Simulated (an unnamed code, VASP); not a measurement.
# Timings for GaAl3Sb4: r²SCAN

The system is a crystal of composition GaAl3Sb4. A relaxation of cell and atoms at the r²SCAN level (8 atoms, 4×6×4 k mesh) needed 61 min in VASP, with 1 MPI rank on an Intel Xeon.

Starting cell: 8 atoms, space group Pm, edges of 6.147, 3.815 and 6.604 Å, angles of 90°, 19.36 Å³ per atom. Relaxation of cell and atoms, run with the unnamed code. Settings: plane waves to 420 eV with PAW; a 4×6×4 k mesh; no spin polarisation; PBEsol. Result: relaxed volume 28.90 Å³/atom, gap 0.53 eV.

Starting cell: 8 atoms, space group Pm, edges of 6.141, 3.809 and 6.595 Å, angles of 90°, 19.28 Å³ per atom. Relaxation of cell and atoms, run with VASP 6.6.1. Settings: plane waves to 550 eV with PAW (Al, Ga_d, Sb); a 4×6×4 k mesh; no spin polarisation. r²SCAN took 61 min with 1 MPI rank on an Intel Xeon. Result: relaxed volume 29.38 Å³/atom, gap 0.87 eV.

The time of r²SCAN includes a first relaxation with PBE, which took 14 min.

Each step of the r²SCAN run was launched with `mpirun -np 1 vasp_std > vasp.out`.

Times are wall-clock times, each measured once on a shared host, where other jobs can slow it. The unnamed code was a development build of December 2026. Gaps are read on the k mesh, which can miss the band edges. The results hold for the settings shown, and need not be converged.
